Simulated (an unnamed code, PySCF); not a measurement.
What r²SCAN and CCSD(T) cost for C3H9NSi2

C3H9NSi2 (SMILES N[SiH]1C=CC[SiH2]1) has 15 atoms, and is taken here as neutral and with spin multiplicity 1. A run at the CCSD(T)/def2-SVP level (137 basis functions) finished in 17 s in the unnamed code, on 4 threads of an Arm Neoverse V1.

Neighbour distances include: Si–Si 2.35 Å, Si–N 1.74 Å, Si–C 1.88 to 1.92 Å, C–C 1.35 to 1.51 Å. Single points, computed with the unnamed code. Each run used 4 threads of an Arm Neoverse V1.

Method   Basis                       Energy (hartree)  Correlation energy (hartree)  Wall time  Notes
MP2      def2-TZVPP (334 functions)  −752.20563        −0.94408                      8.4 s      14 frozen orbitals
CCSD(T)  def2-SVP (137 functions)    −751.72032        −0.86320                      17 s       14 frozen orbitals

No ratio is drawn from the two times, since the runs differ in settings.

Another geometry was used too. Neighbour distances include: Si–Si 2.30 Å, Si–N 1.73 Å, Si–C 1.90 to 1.92 Å, C–C 1.33 to 1.50 Å. NMR calculation with field gradients, run with PySCF 2.14.0 (with in-house routines). Settings: pcSseg-1 (161 functions); density fitting; PBE0. Result: mean C shielding 79.8 ppm, mean H shielding 28.31 ppm, HOMO–LUMO gap 6.61 eV.

Another geometry was used too. Neighbour distances include: Si–Si 2.31 Å, Si–N 1.73 Å, Si–C 1.89 to 1.92 Å, C–C 1.33 to 1.50 Å. Single point, run with the unnamed code. Settings: def2-SVP (137 functions); no search from other starts. r²SCAN-D4 took 1.9 s on 4 threads of an Arm Neoverse V1. Result: energy −753.01137 hartree.

The CCSD(T)/def2-SVP run was launched with:
    dft run input.yaml --threads 4 --pin off --max-ram 7830MiB --events-out events.jsonl --progress --plain --runs-dir runs

Times are wall-clock times, each measured once on a host shared with other jobs, which makes it rough. The times of the unnamed code are those of a development build of December 2026. Unless noted, its times include a search for a lower state from other starts. Results belong to these settings; their convergence is not shown here.
